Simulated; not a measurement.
# How long does CCSD(T) take for BSi2H5?

BSi2H5 has 8 atoms, and is taken here as neutral and with spin multiplicity 1. A run at the CCSD(T)/def2-TZVPP level (185 basis functions) finished in 28 s, on 2 threads of an Arm Neoverse V2. Every run below took under a minute.

Neighbour distances: Si–Si 2.27 Å, B–Si 1.97 Å, Si–H 1.49 to 1.62 Å, B–H 1.19 to 1.20 Å. Single points, computed with an electronic-structure code. Settings: def2-TZVPP (185 functions). Each run used 2 threads of an Arm Neoverse V2.

| Method | Energy (hartree) | Correlation energy (hartree) | HOMO–LUMO gap (eV) | Wall time | Notes |
| --- | --- | --- | --- | --- | --- |
| PBE-D4 | −606.41186 | – | – | 1.9 s |  |
| r²SCAN-D4 | −606.67872 | – | – | 3.9 s |  |
| B3LYP-D4 | −606.81629 | – | – | 2.8 s |  |
| PBE0-D4 | −606.47368 | – | 3.85 | 2.8 s |  |
| ωB97M-V | −606.68274 | – | – | 9.0 s |  |
| CCSD(T) | −605.78144 | −0.41103 | – | 28 s | 11 frozen orbitals |

On like hardware and at like settings, r²SCAN-D4 took about 2.1 times as long as PBE-D4, ωB97M-V about 4.9 times and CCSD(T) about 15 times.

The CCSD(T) run was launched with `dft run in.yaml --threads 2 --pin off --events-out ev --progress --plain --max-ram 4352MiB`.

Each time is the wall time of a single run on a shared host, where other jobs can slow it. The times of the program are those of a development build of December 2026. Unless noted, its times include a search for a lower state from other starts. The results hold for the settings shown, and need not be converged.
